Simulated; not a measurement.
# What PBE and CCSD(T) cost for GaH5Se

GaH5Se has 7 atoms, and is taken here as neutral and with spin multiplicity 1. A run at the CCSD(T)/def2-TZVPP level (166 basis functions) finished in 58 s, on 2 threads of an Arm Neoverse V1. Every run below took under a minute.

Neighbour distances: Ga–Se 2.79 Å, Se–H 1.46 to 1.74 Å, Ga–H 1.60 Å. Single points, run with an electronic-structure code. Settings: def2-TZVPP (166 functions). Each one ran with 2 threads of an Arm Neoverse V1.

| Method | Energy (hartree) | Correlation energy (hartree) | HOMO–LUMO gap (eV) | Wall time | Notes |
| --- | --- | --- | --- | --- | --- |
| PBE-D4 | −4328.61235 | – | – | 1.9 s |  |
| r²SCAN-D4 | −4329.24035 | – | – | 4.1 s |  |
| B3LYP-D4 | −4329.36829 | – | – | 3.0 s |  |
| PBE0-D4 | −4328.72397 | – | 3.24 | 2.7 s |  |
| ωB97M-V | −4328.98973 | – | – | 11 s |  |
| CCSD(T) | −4326.42799 | −0.60213 | – | 58 s | 18 frozen orbitals |

On like hardware and at like settings, r²SCAN-D4 took about 2.1 times as long as PBE-D4, ωB97M-V about 5.6 times and CCSD(T) about 29 times.

The CCSD(T) run was launched with `dft run in.yaml --threads 2 --pin off --events-out ev --progress --plain --max-ram 4352MiB`.

Times are wall-clock times, each measured once on a host shared with other jobs, which makes it rough. The times of the program are those of a development build of December 2026. Unless noted, its times include a search for a lower state from other starts. The results hold for the settings shown, and need not be converged.
